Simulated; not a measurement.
# CH6GaNSn: results and run times by method

CH6GaNSn has 10 atoms, and is taken here as neutral and with spin multiplicity 1. A run at the r²SCAN-D4/def2-SVP level (116 basis functions) took 1.3 s, on 2 threads of an Intel Xeon 6975P-C (Granite Rapids). Every run below took under ten seconds.

Neighbour distances include: Sn–N 2.38 Å, Sn–C 2.26 Å, Ga–N 2.07 Å, Sn–H 1.85 Å. Single points, run with an electronic-structure code. Each run used 2 threads of an Intel Xeon 6975P-C (Granite Rapids).
- r²SCAN-D4 (def2-SVP, 116 functions; no search from other starts; core potential): 1.3 s; energy −2235.32496 hartree, HOMO–LUMO gap 2.59 eV
- HF (STO-3G, 61 functions): 1.8 s; energy −7958.74403 hartree

No cost ratio is given, since the runs differ in settings.

The r²SCAN-D4/def2-SVP run was launched with `dft run input.yaml --threads 2 --pin off --max-ram 4350MiB --events-out events.jsonl --progress --plain --runs-dir runs`.

Each time is the wall time of a single run on a host shared with other jobs, which makes it rough. The program was a development build of December 2026, and later builds may differ in speed. Unless noted, its times include a search for a lower state from other starts. The results hold for the settings shown, and need not be converged.
